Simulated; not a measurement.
# How long does r²SCAN take for MgCr2Mn4O12?

The system is a crystal of composition MgCr2Mn4O12. A run at the r²SCAN level (19 atoms, 5×5×2 k mesh) finished in 8.9 min, on 2 threads of an Intel Xeon at 2.5 GHz (Skylake/Cascade Lake). Every run below took under ten minutes.

Cell: 19 atoms, space group C2, edges of 5.105, 5.105 and 10.144 Å, angles of 90.5°, 90.5° and 59.8°, 12.02 Å³ per atom. Single points with forces, stress, populations and field gradients, run with an electronic-structure code. Settings: a 5×5×2 k mesh; spin-polarised. Hardware for each run: 2 threads of an Intel Xeon at 2.5 GHz (Skylake/Cascade Lake).

| Method | Basis | Gap (eV) | Pressure (GPa) | Largest force (eV/Å) | Net moment (μB) | Wall time | Notes |
| --- | --- | --- | --- | --- | --- | --- | --- |
| PBE | PAW, 420 eV | 0.97 | −7.4 | 0.675 | 0.00 | 4.9 min | also fields on a grid |
| PBEsol | PAW, 420 eV | 0.75 | −13.5 | 0.891 | 6.00 | 4.6 min |  |
| r²SCAN | PAW, 500 eV | 1.31 | −10.6 | 0.863 | 18.00 | 8.9 min |  |

No ratio to PBE is drawn for r²SCAN, since the runs differ in settings. The forces show that the atoms are well away from equilibrium.

The r²SCAN run was launched with `dft run input.yaml --threads 2 --pin off --max-ram 5120MiB --backend cpu --events-out ev --progress --plain --runs-dir out`.

Each time is the wall time of a single run on a host shared with other jobs, which makes it rough. The program was a development build of December 2026, and later builds may differ in speed. With spin, its times can include a search for a lower state. Gaps are read on the k mesh, which can miss the band edges. Some runs may not have reached the lowest state. Results belong to these settings; their convergence is not shown here.
